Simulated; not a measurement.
# Ga64HO95 at 3 levels of theory: results, times and hardware

The system is a supercell of composition Ga64HO95 with a charge of +1 per cell. A run at the HSE06 level (160 atoms, 1×1×1 k mesh) finished in 47 s, on one NVIDIA H100 GPU and 4 threads of an AMD EPYC 7R13 (Zen 3), building on an earlier run. Every run below took under a minute.

Cell: 160 atoms, edges of 12.456, 12.333 and 11.754 Å, angles of 90°, 103.7° and 90°, 10.96 Å³ per atom. Single points with forces, computed with an electronic-structure code. Settings: no spin polarisation. Each run used one NVIDIA H100 GPU and 4 threads of an AMD EPYC 7R13 (Zen 3).
- PBE (plane waves to 420 eV with PAW (an earlier set); 2×2×2 shifted mesh; started from an earlier run; also populations and analysis of states): 47 s; gap 2.67 eV, largest force 0.036 eV/Å
- r²SCAN (plane waves to 500 eV with PAW (an earlier set); 1×1×1 mesh): 9.8 s; gap 2.72 eV, largest force 0.243 eV/Å
- HSE06 (plane waves to 420 eV with PAW (an earlier set); 1×1×1 mesh; started from an earlier run; also populations and analysis of states): 47 s; gap 3.86 eV, largest force 0.354 eV/Å

No ratio to PBE is drawn for r²SCAN or HSE06, since the runs differ in settings.

Times are wall-clock times, each measured once on a shared host, where other jobs can slow it. Other jobs may have used the GPU too. The program was a development build of December 2026, and later builds may differ in speed. Gaps lie between the cell's highest filled and lowest empty level on the k mesh. Results belong to these settings; their convergence is not shown here.
